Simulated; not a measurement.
# BNH6Se at 3 levels of theory: results, times and hardware

BNH6Se (SMILES [BH3-][SeH+]N) has 9 atoms, and is taken here as neutral and with spin multiplicity 1. A run at the CCSD(T)/def2-TZVP level (146 basis functions) finished in 31 s, on 2 threads of an Arm Neoverse V1. Every run below took under a minute.

Neighbour distances include: N–Se 1.84 Å, B–Se 2.09 Å, Se–H 1.47 Å, N–H 1.02 Å. Single points, run with an electronic-structure code. Each one ran with 2 threads of an Arm Neoverse V1.
- r²SCAN-D4 (def2-SVP, 90 functions; no search from other starts): 1.4 s; energy −2484.30242 hartree
- HF (STO-3G, 34 functions): 0.16 s; energy −2455.09991 hartree

No ratio is drawn from the two times, since the runs differ in settings.

Another geometry was used too. Neighbour distances include: N–Se 1.86 Å, B–Se 2.07 Å, Se–H 1.48 Å, N–H 1.02 Å. Single point, computed with an electronic-structure code. Settings: def2-TZVP (146 functions). CCSD(T) (11 frozen orbitals) took 31 s on 2 threads of an Arm Neoverse V1. Result: energy −2483.12633 hartree, correlation energy −0.68028 hartree.

The CCSD(T)/def2-TZVP run was launched with `dft run input.yaml --threads 2 --pin off --max-ram 4350MiB --events-out events.jsonl --progress --plain --runs-dir runs`.

Times are wall-clock times, each measured once on a host shared with other jobs, which makes it rough. The program was a development build of December 2026, and later builds may differ in speed. Unless noted, its times include a search for a lower state from other starts. Results belong to these settings; their convergence is not shown here.
